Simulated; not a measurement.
# How long does CCSD(T) take for As2Se3?

As2Se3 has 5 atoms, and is taken here as neutral and with spin multiplicity 1. A run at the CCSD(T)/def2-SVP level (160 basis functions) took 64 s, on 4 threads of an Arm Neoverse V1, building on an earlier run. Every run below took under five minutes.

Neighbour distances: Se–Se 2.39 Å, As–Se 2.20 to 2.44 Å, As–As 2.50 Å. Single points, run with an electronic-structure code. Settings: no search from other starts; started from an earlier run. Hardware for each run: 4 threads of an Arm Neoverse V1.
- PBE-D4 (def2-TZVP, 240 functions; also forces): 4.6 s; energy −11674.79293 hartree, HOMO–LUMO gap 1.32 eV, dipole 1.94 D
- r²SCAN-D4 (def2-TZVP, 240 functions): 8.5 s; energy −11676.46317 hartree, HOMO–LUMO gap 1.48 eV
- BHLYP-D4 (def2-TZVP, 240 functions): 11 s; energy −11676.43774 hartree, HOMO–LUMO gap 4.50 eV
- PBE0-D4 (def2-TZVP, 240 functions): 10 s; energy −11675.12614 hartree, HOMO–LUMO gap 2.89 eV
- r²SCAN0-D4 (def2-TZVP, 240 functions): 15 s; energy −11676.40140 hartree, HOMO–LUMO gap 2.98 eV
- CCSD(T) (def2-SVP, 160 functions; 45 frozen orbitals): 64 s; energy −11667.72205 hartree, correlation energy −1.19131 hartree

No ratio to PBE-D4/def2-TZVP is drawn for the higher levels, since the runs differ in settings.

The CCSD(T)/def2-SVP run was launched with `dft run in.yaml --threads 4 --pin off --events-out ev --progress --plain --max-ram 4787MiB`.

Times are wall-clock times, each measured once on a host shared with other jobs, which makes it rough. The program was a development build of December 2026, and later builds may differ in speed. The results hold for the settings shown, and need not be converged.
